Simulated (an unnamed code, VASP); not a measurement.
# How long does r²SCAN take for TaRu2Al?

The system is a crystal of composition TaRu2Al. A relaxation of cell and atoms at the r²SCAN level (4 atoms, 14×14×14 k mesh) finished in 1.7 min in the unnamed code, on 1 thread of an Arm Neoverse V2.

Starting cell: 4 atoms, space group Fm-3m, edges of 4.372 Å, angles of 60°, 14.78 Å³ per atom. Relaxation of cell and atoms, run with the unnamed code. Settings: plane waves to 500 eV with PAW; a 14×14×14 k mesh; no spin polarisation. r²SCAN took 1.7 min on 1 thread of an Arm Neoverse V2. Result: relaxed volume 14.51 Å³/atom, no gap.

The cell is the same as at the start above. Single point, computed with VASP 6.6.1. Settings: plane waves to 500 eV with PAW (Al, Ru_pv, Ta_pv); a 6×6×6 k mesh; no spin polarisation; PBE. Result: no gap, pressure 0.0 GPa.

The r²SCAN run was launched with `dft run input.yaml --threads 1 --pin off --max-ram 2560MiB --backend cpu --events-out ev --progress --plain --runs-dir out`.

Each time is the wall time of a single run on a host shared with other jobs, which makes it rough. The unnamed code was a development build of December 2026, and later builds may differ in speed. The results hold for the settings shown, and need not be converged.
